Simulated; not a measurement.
What HF and r²SCAN cost for AlGeH3F

AlGeH3F has 6 atoms, and is taken here as neutral and with spin multiplicity 2. A run at the r²SCAN-D4/def2-SVP level (79 basis functions) finished in 4.8 s, on 1 thread of an Intel Xeon Platinum 8259CL (Cascade Lake). Every run below took under ten seconds.

Neighbour distances: Al–Ge 2.56 Å, Ge–F 1.82 Å, Al–H 1.55 to 1.65 Å. Single points, run with an electronic-structure code. Settings: unrestricted. Each run used 1 thread of an Intel Xeon Platinum 8259CL (Cascade Lake).

Method     Basis                    Energy (hartree)  Wall time  Notes
r²SCAN-D4  def2-SVP (79 functions)  −2420.55337       4.8 s      no search from other starts
HF         STO-3G (35 functions)    −2390.43244       0.71 s

No cost ratio is given, since the runs differ in settings.

The r²SCAN-D4/def2-SVP run was launched with:
    dft run input.yaml --threads 1 --pin off --max-ram 2610MiB --events-out events.jsonl --progress --plain --runs-dir runs

Each time is the wall time of a single run on a shared host, where other jobs can slow it. The times of the program are those of a development build of December 2026. Unless noted, its times include a search for a lower state from other starts. Results belong to these settings; their convergence is not shown here.
